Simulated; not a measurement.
# CH6NO2Sb at 2 levels of theory: results, times and hardware

CH6NO2Sb has 11 atoms, and is taken here with a charge of +1 and with spin multiplicity 2. A run at the PBE0-D3(BJ)-ATM/def2-mTZVPP level (157 basis functions) took 18 s, on 4 threads of an Arm Neoverse V1. Every run below took under a minute.

Neighbour distances include: Sb–N 2.05 Å, C–O 1.39 to 1.43 Å, C–N 1.41 Å, Sb–H 1.71 to 1.72 Å. Single point with forces, computed with an electronic-structure code. Settings: def2-mTZVPP (157 functions); unrestricted; core potential. PBE0-D3(BJ)-ATM took 18 s on 4 threads of an Arm Neoverse V1. Result: energy −486.65101 hartree.

Another geometry was used too. Neighbour distances include: Sb–N 1.93 Å, C–Sb 2.66 Å, C–O 1.39 to 1.72 Å, C–N 1.17 Å. The geometry need not be a minimum. Single point with forces, computed with an electronic-structure code. Settings: def2-SVP (112 functions); unrestricted; core potential. B3LYP took 32 s on 4 threads of an Arm Neoverse V1. Result: energy −486.56552 hartree.

The PBE0-D3(BJ)-ATM/def2-mTZVPP run was launched with `dft run in.yaml --threads 4 --pin off --events-out ev --progress --plain --max-ram 10444MiB`.

Times are wall-clock times, each measured once on a shared host, where other jobs can slow it. The times of the program are those of a development build of December 2026. Unless noted, its times include a search for a lower state from other starts. The results hold for the settings shown, and need not be converged.
